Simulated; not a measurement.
# C4H5BN2O at 3 levels of theory: results, times and hardware

C4H5BN2O (SMILES Bc1cncn1C=O) has 13 atoms, and is taken here as neutral and with spin multiplicity 1. A run at the CCSD(T)/def2-SVP level (137 basis functions) finished in 16 s, on 2 threads of an Intel Xeon 6975P-C (Granite Rapids). Every run below took under a minute.

Neighbour distances include: C–O 1.20 Å, C–N 1.31 to 1.41 Å, C–C 1.39 Å, B–C 1.52 Å. Single points, run with an electronic-structure code. Hardware for each run: 2 threads of an Intel Xeon 6975P-C (Granite Rapids).
- MP2 (def2-TZVPP, 318 functions; 8 frozen orbitals): 10 s; energy −364.29435 hartree, correlation energy −1.34120 hartree
- CCSD(T) (def2-SVP, 137 functions; 8 frozen orbitals): 16 s; energy −363.71858 hartree, correlation energy −1.17765 hartree

No ratio is drawn from the two times, since the runs differ in settings.

Another geometry was used too. Neighbour distances include: C–O 1.20 Å, C–N 1.30 to 1.40 Å, C–C 1.38 Å, B–C 1.52 Å. Single point, run with an electronic-structure code. Settings: def2-SVP (137 functions); no search from other starts. r²SCAN-D4 took 1.6 s on 2 threads of an Intel Xeon 6975P-C (Granite Rapids). Result: energy −364.51963 hartree, HOMO–LUMO gap 3.81 eV.

The CCSD(T)/def2-SVP run was launched with `dft run input.yaml --threads 2 --pin off --max-ram 5220MiB --events-out events.jsonl --progress --plain --runs-dir runs`.

Times are wall-clock times, each measured once on a host shared with other jobs, which makes it rough. The times of the program are those of a development build of December 2026. Unless noted, its times include a search for a lower state from other starts. Results belong to these settings; their convergence is not shown here.
